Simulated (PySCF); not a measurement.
# Timings for C3H6P2: PBE0 and B3LYP

C3H6P2 (SMILES C#CPCP) has 11 atoms, and is taken here as neutral and with spin multiplicity 1. An NMR calculation at the B3LYP/pcSseg-2 level (278 basis functions) took 55 s in PySCF, on 1 thread of an Intel Xeon Platinum 8259CL (Cascade Lake). Every run below took under a minute.

Neighbour distances: C–P 1.77 to 1.86 Å, C–C 1.22 Å, P–H 1.43 Å, C–H 1.08 to 1.10 Å. NMR calculations, computed with PySCF 2.14.0 (with in-house routines). Settings: density fitting. Each one ran with 1 thread of an Intel Xeon Platinum 8259CL (Cascade Lake).
- B3LYP (pcSseg-2, 278 functions): 55 s; mean C shielding 111.7 ppm, mean H shielding 28.64 ppm, HOMO–LUMO gap 5.65 eV
- PBE0 (pcSseg-1, 129 functions; continuum solvent, methanol): 13 s; mean C shielding 118.7 ppm, mean H shielding 28.29 ppm, HOMO–LUMO gap 6.36 eV

No ratio is drawn from the two times, since the runs differ in settings.

Each time is the wall time of a single run on a shared host, where other jobs can slow it. Results belong to these settings; their convergence is not shown here.
